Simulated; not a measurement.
# CH4CaGeSi: results and run times by method

CH4CaGeSi has 8 atoms, and is taken here as neutral and with spin multiplicity 1. A run at the r²SCAN-D4/def2-SVP level (108 basis functions) needed 3.6 s, on 2 threads of an Arm Neoverse V1. Every run below took under ten seconds.

Neighbour distances: Ge–Si 2.50 Å, Ge–C 2.09 Å, Ca–Si 2.74 Å, C–H 1.09 to 1.10 Å. No bond of normal length joins CH3CaGeSi and H, which come within 2.29 Å. Single points, run with an electronic-structure code. Each run used 2 threads of an Arm Neoverse V1.

| Method | Basis | Energy (hartree) | Wall time | Notes |
| --- | --- | --- | --- | --- |
| r²SCAN-D4 | def2-SVP (108 functions) | −3083.89835 | 3.6 s | no search from other starts |
| HF | STO-3G (49 functions) | −3046.82067 | 0.58 s |  |

No cost ratio is given, since the runs differ in settings.

The r²SCAN-D4/def2-SVP run was launched with `dft run input.yaml --threads 2 --pin off --max-ram 4350MiB --events-out events.jsonl --progress --plain --runs-dir runs`.

Each time is the wall time of a single run on a shared host, where other jobs can slow it. The program was a development build of December 2026, and later builds may differ in speed. Unless noted, its times include a search for a lower state from other starts. The results hold for the settings shown, and need not be converged.
